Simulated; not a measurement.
# AlHOCl at 10 levels of theory: results, times and hardware

AlHOCl has 4 atoms, and is taken here with a charge of +1 and with spin multiplicity 3, which need not be its ground state. A run at the CCSDT(Q)/cc-pVDZ level (55 basis functions) finished in 36 s, on one NVIDIA H100 GPU and 2 threads of an AMD EPYC 7R13 (Zen 3).

Neighbour distances: Al–O 1.59 Å, Al–H 1.56 Å. No bond of normal length joins AlHO and Cl, which come within 2.34 Å. Single points, computed with an electronic-structure code. Settings: cc-pVDZ (55 functions).

| Method | Energy (hartree) | Correlation energy (hartree) | Wall time | Hardware | Notes |
| --- | --- | --- | --- | --- | --- |
| PBE | −777.63465 | – | 7.0 s | 1 thread, AMD EPYC 7R13 (Zen 3) | unrestricted |
| r²SCAN | −777.93625 | – | 17 s | 1 thread, AMD EPYC 7R13 (Zen 3) | unrestricted; also forces |
| HF | −776.48483 | – | 5.5 s | 1 thread, AMD EPYC 7R13 (Zen 3) | unrestricted |
| B3LYP | −778.06656 | – | 2.9 s | 1 thread, AMD EPYC 7R13 (Zen 3) | unrestricted |
| HSE06 | −777.65853 | – | 5.5 s | 1 thread, AMD EPYC 7R13 (Zen 3) | unrestricted |
| ωB97M-V | −777.96024 | – | 15 s | 1 thread, AMD EPYC 7R13 (Zen 3) | unrestricted; also forces |
| B2PLYP | −777.70151 | – | 4.1 s | 1 thread, AMD EPYC 7R13 (Zen 3) | 11 frozen orbitals; unrestricted |
| RPA@PBE | −777.03776 | −0.63034 | 8.0 s | 1 thread, AMD EPYC 7R13 (Zen 3) | 11 frozen orbitals; unrestricted |
| BCCD(T) | −776.85244 | −0.39351 | 29 s | 1 thread, AMD EPYC 7R13 (Zen 3) | 11 frozen orbitals; restricted open-shell |
| CCSDT(Q) | −776.85681 | −0.38551 | 36 s | 1 × NVIDIA H100 + 2 threads, AMD EPYC 7R13 (Zen 3) | 11 frozen orbitals; unrestricted |

No ratio to PBE is drawn for the higher levels, because of different hardware or settings or searches for a lower state. Some correlated runs don't start from the lowest Hartree–Fock determinant. The T1 diagnostic reaches 0.069, so coupled cluster is less dependable here than usual.

The CCSDT(Q) run was launched with `dft run in.yaml --threads 2 --pin off --events-out ev --progress --plain --max-ram 24576MiB --backend cuda --devices 0, --max-vram 18GiB`.

Times are wall-clock times, each measured once on a shared host, where other jobs can slow it. Other jobs may have used the GPU too. The program was a development build of December 2026, and later builds may differ in speed. Unless noted, its times include a search for a lower state from other starts. The results hold for the settings shown, and need not be converged.
